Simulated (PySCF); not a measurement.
# Timings for C9H6O: CAM-B3LYP and PBE0

C9H6O (SMILES C#CC(=O)c1ccccc1) has 16 atoms, and is taken here as neutral and with spin multiplicity 1. An NMR calculation at the PBE0/pcSseg-1 level (200 basis functions) took 27 s in PySCF, on 1 thread of an Intel Xeon Platinum 8559C (Emerald Rapids).

Neighbour distances: C–O 1.21 Å, C–C 1.21 to 1.49 Å, C–H 1.08 to 1.09 Å. NMR calculations, run with PySCF 2.14.0 (with in-house routines). Settings: pcSseg-1 (200 functions); density fitting. Each run used 1 thread of an Intel Xeon Platinum 8559C (Emerald Rapids).
- CAM-B3LYP: 41 s; mean C shielding 49.7 ppm, mean H shielding 24.19 ppm, HOMO–LUMO gap 7.71 eV
- PBE0 (also field gradients): 27 s; mean C shielding 54.7 ppm, mean H shielding 24.09 ppm, HOMO–LUMO gap 5.44 eV

No cost ratio is given, since the runs differ in settings.

Each time is the wall time of a single run on a host shared with other jobs, which makes it rough. Results belong to these settings; their convergence is not shown here.
